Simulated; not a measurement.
# Timings for In16SiP15H: PBE, HSE06 and more

The system is a supercell of composition In16SiP15H with a charge of +1 per cell. A run at the HSE06 level (33 atoms, 1×1×1 shifted k mesh) took 76 s, on 8 threads of an Intel Xeon 6975P-C (Granite Rapids), building on an earlier run. Every run below took under five minutes.

Cell: 33 atoms, edges of 10.233 Å, angles of 109.5°, 25.00 Å³ per atom. Single points with forces, run with an electronic-structure code. Settings: a 1×1×1 shifted k mesh; spin-polarised; total moment held. Each one ran with 8 threads of an Intel Xeon 6975P-C (Granite Rapids).

| Method | Basis | Gap (eV) | Largest force (eV/Å) | Net moment (μB) | Wall time | Notes |
| --- | --- | --- | --- | --- | --- | --- |
| LDA | PAW (an earlier set), 420 eV | 0.13 | 0.210 | 1.00 | 5.9 s |  |
| PBE | PAW (an earlier set), 550 eV | 0.18 | 0.026 | 1.00 | 7.1 s |  |
| r²SCAN | PAW (an earlier set), 500 eV | 0.31 | 0.133 | 1.00 | 12 s |  |
| HSE06 | PAW (an earlier set), 420 eV | – | 0.241 | – | 76 s | started from an earlier run; also populations, field gradients and analysis of states |

No ratio to PBE is drawn for r²SCAN or HSE06, since the runs differ in settings. At one k point in this cell, the results of HSE06 may be off.

The HSE06 run was launched with `dft run input.yaml --threads 8 --pin off --max-ram 19783MiB --backend cpu --events-out ev --progress --plain --runs-dir out`.

Times are wall-clock times, each measured once on a shared host, where other jobs can slow it. The program was a development build of December 2026, and later builds may differ in speed. With spin, its times can include a search for a lower state. Gaps lie between the cell's highest filled and lowest empty level on the k mesh. The 1×1×1 mesh is coarse, and a denser one would cost more. The results hold for the settings shown, and need not be converged.
